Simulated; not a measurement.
Timings for C3H2F: HF and r²SCAN

C3H2F (SMILES FC1=[C+]C1) has 6 atoms, and is taken here with a charge of +1 and with spin multiplicity 1. A run at the r²SCAN-D4/def2-SVP level (66 basis functions) finished in 0.62 s, on 1 thread of an Intel Xeon 6975P-C (Granite Rapids).

Neighbour distances: C–F 1.25 Å, C–C 1.34 to 1.51 Å, C–H 1.11 Å. Single points, computed with an electronic-structure code. Each one ran with 1 thread of an Intel Xeon 6975P-C (Granite Rapids).

Method     Basis                    Energy (hartree)  Wall time  Notes
r²SCAN-D4  def2-SVP (66 functions)  −214.53210        0.62 s     no search from other starts
HF         STO-3G (22 functions)    −210.88309        0.08 s

No ratio is drawn from the two times, since the runs differ in settings.

The r²SCAN-D4/def2-SVP run was launched with:
    dft run input.yaml --threads 1 --pin off --max-ram 2610MiB --events-out events.jsonl --progress --plain --runs-dir runs

Each time is the wall time of a single run on a shared host, where other jobs can slow it. The times of the program are those of a development build of December 2026. Unless noted, its times include a search for a lower state from other starts. Results belong to these settings; their convergence is not shown here.
